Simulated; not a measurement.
# How long does PBE0 take for C3H7Ag?

C3H7Ag (SMILES CC[CH2][Ag]) has 11 atoms, and is taken here as neutral and with spin multiplicity 3, which need not be its ground state. A run at the PBE0/def2-TZVPD level (214 basis functions) needed 10 s, on 2 threads of an Arm Neoverse V1.

Neighbour distances: Ag–C 2.11 Å, C–C 1.52 Å, C–H 1.10 to 1.11 Å. Single point, run with an electronic-structure code. Settings: def2-TZVPD (214 functions); unrestricted; core potential. PBE0 took 10 s on 2 threads of an Arm Neoverse V1. Result: energy −265.30438 hartree.

Another geometry was used too. Neighbour distances: Ag–C 2.17 Å, C–C 1.52 to 1.54 Å, C–H 1.09 to 1.10 Å. Single point, computed with an electronic-structure code. Settings: def2-SVP (108 functions); unrestricted; no search from other starts; core potential. r²SCAN-D4 took 4.8 s on 2 threads of an Arm Neoverse V1. Result: energy −265.26697 hartree.

The PBE0/def2-TZVPD run was launched with `dft run input.yaml --threads 2 --pin off --max-ram 4350MiB --events-out events.jsonl --progress --plain --runs-dir runs`.

Each time is the wall time of a single run on a host shared with other jobs, which makes it rough. The times of the program are those of a development build of December 2026. Unless noted, its times include a search for a lower state from other starts. The results hold for the settings shown, and need not be converged.
